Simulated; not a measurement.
# CH6BSn at 3 levels of theory: results, times and hardware

CH6BSn (SMILES B[CH2][SnH2]) has 9 atoms, and is taken here as neutral and with spin multiplicity 2. A run at the CCSD(T)/def2-SVP level (84 basis functions) needed 25 s, on 2 threads of an Intel Xeon at 2.5 GHz (Skylake/Cascade Lake). Every run below took under a minute.

Neighbour distances include: Sn–C 2.22 Å, B–C 1.53 Å, Sn–H 1.72 Å, C–H 1.10 Å. Single points, computed with an electronic-structure code. Settings: unrestricted; core potential. Hardware for each run: 2 threads of an Intel Xeon at 2.5 GHz (Skylake/Cascade Lake).
- MP2 (def2-TZVPP, 196 functions; 6 frozen orbitals): 12 s; energy −279.96698 hartree, correlation energy −0.59999 hartree
- CCSD(T) (def2-SVP, 84 functions; 6 frozen orbitals): 25 s; energy −279.67967 hartree, correlation energy −0.39406 hartree

No ratio is drawn from the two times, since the runs differ in settings.

Another geometry was used too. Neighbour distances include: Sn–C 2.34 Å, B–C 1.53 Å, Sn–H 1.81 Å, C–H 1.09 Å. Single point, run with an electronic-structure code. Settings: def2-SVP (84 functions); unrestricted; no search from other starts; core potential. r²SCAN-D4 took 3.6 s on 2 threads of an Intel Xeon at 2.5 GHz (Skylake/Cascade Lake). Result: energy −280.76505 hartree.

The CCSD(T)/def2-SVP run was launched with `dft run input.yaml --threads 2 --pin off --max-ram 4350MiB --events-out events.jsonl --progress --plain --runs-dir runs`.

Times are wall-clock times, each measured once on a shared host, where other jobs can slow it. The times of the program are those of a development build of December 2026. Unless noted, its times include a search for a lower state from other starts. The results hold for the settings shown, and need not be converged.
